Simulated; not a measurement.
# C2H8S2Si at 8 levels of theory: results, times and hardware

C2H8S2Si (SMILES [SiH3]CCSS) has 13 atoms, and is taken here as neutral and with spin multiplicity 1. A run at the CCSD(T)/def2-TZVPP level (300 basis functions) took 6.0 min, on 4 threads of an Arm Neoverse V1. Every run below took under ten minutes.

Neighbour distances include: S–S 2.04 Å, C–S 1.81 Å, Si–C 1.89 Å, C–C 1.52 Å. Single points, computed with an electronic-structure code. Hardware for each run: 4 threads of an Arm Neoverse V1.

| Method | Basis | Energy (hartree) | Correlation energy (hartree) | HOMO–LUMO gap (eV) | Dipole (D) | Wall time | Notes |
| --- | --- | --- | --- | --- | --- | --- | --- |
| PBE-D4 | def2-TZVPP (300 functions) | −1166.37066 | – | 4.28 | 2.20 | 4.1 s | also forces |
| r²SCAN-D4 | def2-TZVPP (300 functions) | −1166.83880 | – | 4.75 | 2.28 | 8.0 s | also forces |
| PBE0-D4 | def2-TZVPP (300 functions) | −1166.47941 | – | 6.50 | – | 6.0 s |  |
| ωB97M-V | def2-TZVPP (300 functions) | −1166.84918 | – | 10.75 | 2.18 | 20 s | also forces |
| ωB97X-V | def2-TZVPP (300 functions) | −1166.78150 | – | 11.08 | – | 13 s |  |
| B2PLYP | def2-TZVPP (300 functions) | −1166.51038 | – | – | – | 10 s | 17 frozen orbitals |
| MP2 | def2-QZVPP (564 functions) | −1165.38401 | −0.89911 | – | – | 49 s | 17 frozen orbitals |
| CCSD(T) | def2-TZVPP (300 functions) | −1165.39636 | −0.94686 | – | – | 6.0 min | 17 frozen orbitals |

On like hardware and at like settings, r²SCAN-D4/def2-TZVPP took about 1.9 times as long as PBE-D4/def2-TZVPP, and ωB97M-V/def2-TZVPP about 4.9 times. No ratio to PBE-D4/def2-TZVPP is drawn for the other higher levels, since the runs differ in settings.

The CCSD(T)/def2-TZVPP run was launched with `dft run in.yaml --threads 4 --pin off --events-out ev --progress --plain --max-ram 10444MiB`.

Each time is the wall time of a single run on a shared host, where other jobs can slow it. The times of the program are those of a development build of December 2026. Unless noted, its times include a search for a lower state from other starts. The results hold for the settings shown, and need not be converged.
